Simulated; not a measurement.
# How long does HSE06 take for Ga33P32?

The system is a supercell of composition Ga33P32 with a charge of −1 per cell. A run at the HSE06 level (65 atoms, 1×1×1 shifted k mesh) finished in 35 s, on one NVIDIA GB300 GPU and 8 threads of an Arm Neoverse V2. Every run below took under a minute.

Cell: 65 atoms, edges of 10.877 Å, angles of 90°, 19.80 Å³ per atom. Single point with forces, populations and analysis of states, computed with an electronic-structure code. Settings: plane waves to 420 eV with PAW; a 1×1×1 shifted k mesh; no spin polarisation; symmetry off. HSE06 took 35 s on one NVIDIA GB300 GPU and 8 threads of an Arm Neoverse V2. Result: largest force 0.208 eV/Å.

At one k point in this cell, the results of HSE06 may be off.

Starting cell: 65 atoms, edges of 10.877 Å, angles of 90°, 19.80 Å³ per atom. Its atoms' positions may differ from those above. Relaxation of the atoms, run with an electronic-structure code. Further output: populations. Settings: plane waves to 420 eV with PAW; a 1×1×1 shifted k mesh; no spin polarisation; symmetry off. PBEsol took 7.7 s on one NVIDIA GB300 GPU and 8 threads of an Arm Neoverse V2. Result: gap 0.11 eV.

The HSE06 run was launched with `dft run in.yaml --threads 8 --pin off --max-ram 118750MiB --runs-dir r --events-out ev --progress --plain --backend cuda --devices 0,`.

Each time is the wall time of a single run on a shared host, where other jobs can slow it. Other jobs may have used the GPU too. The times of the program are those of a development build of December 2026. Gaps lie between the cell's highest filled and lowest empty level on the k mesh. The results hold for the settings shown, and need not be converged.
